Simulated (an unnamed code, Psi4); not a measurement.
BOCl2 at 5 levels of theory: results, times and hardware

BOCl2 has 4 atoms, and is taken here with a charge of +1 and with spin multiplicity 1.

Neighbour distances: B–Cl 1.74 Å, B–O 1.33 Å. Single points with forces, computed with Psi4 1.11. Settings: aug-cc-pVDZ (100 functions). Each run used 1 thread of an Intel Xeon 6975P-C (Granite Rapids).

Method  Energy (hartree)  HOMO–LUMO gap (eV)  Wall time
PBE     −1019.63415       0.14                36 s
revPBE  −1019.92813       0.16                38 s
r²SCAN  −1019.99480       0.42                45 s
PBE0    −1019.67415       2.30                32 s

With matching settings and hardware, r²SCAN took about 1.3 times as long as PBE. No ratio to PBE is drawn for PBE0, since the runs differ in settings.

The geometry is the same as above. Single points, run with the unnamed code. Settings: unrestricted. Each one ran with 1 thread of an Arm Neoverse N1.

Method  Basis                    Energy (hartree)  Correlation energy (hartree)  Notes
PBE0    6-31G* (68 functions)    −1019.64122       –
MP2     def2-SVP (64 functions)  −1018.30042       −0.46073                      12 frozen orbitals; density fitting

⟨S²⟩ of the unrestricted determinant reaches 1.01, against 0.00 for a pure spin state.

The MP2/def2-SVP run was launched with:
    dft run in.yaml --threads 1 --pin off --max-ram 2610MiB --events-out events.jsonl --progress --plain --runs-dir runs

Times are wall-clock times, each measured once on a host shared with other jobs, which makes it rough. Results belong to these settings; their convergence is not shown here.
